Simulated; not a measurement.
# WH4OCl2F2 at 2 levels of theory: results, times and hardware

WH4OCl2F2 has 10 atoms, and is taken here as neutral and with spin multiplicity 1. A geometry optimisation at the PBE0/def2-SVP level (130 basis functions) took 51 s, on 4 threads of an Arm Neoverse V1. Every run below took under five minutes.

Neighbour distances at the start include: W–Cl 2.27 to 2.36 Å, W–F 1.84 Å, W–O 1.93 Å, W–H 1.68 to 1.69 Å. No bond of normal length joins WH3OCl2F and HF, which come within 2.21 Å. Geometry optimisation, run with an electronic-structure code. Settings: def2-SVP (130 functions); core potential. PBE0 took 51 s on 4 threads of an Arm Neoverse V1. Result: energy −1263.83569 hartree, dipole 2.40 D.

Neighbour distances at the start include: W–Cl 2.27 Å, W–F 1.91 Å, W–O 1.88 Å, W–H 1.67 to 1.71 Å. No bond of normal length joins WH3OCl2F and HF, which come within 1.87 Å. Geometry optimisation, computed with an electronic-structure code. Settings: def2-SVP (130 functions); core potential. BHLYP-D4 took 4.0 min on 4 threads of an AMD EPYC 7571. Result: energy −1264.16591 hartree, dipole 1.84 D.

The PBE0 run was launched with `dft run input.yaml --threads 4 --pin off --max-ram 5120MiB --backend cpu --events-out ev --progress --plain --runs-dir out`.

Each time is the wall time of a single run on a shared host, where other jobs can slow it. The program was a development build of December 2026, and later builds may differ in speed. Unless noted, its times include a search for a lower state from other starts. The results hold for the settings shown, and need not be converged.
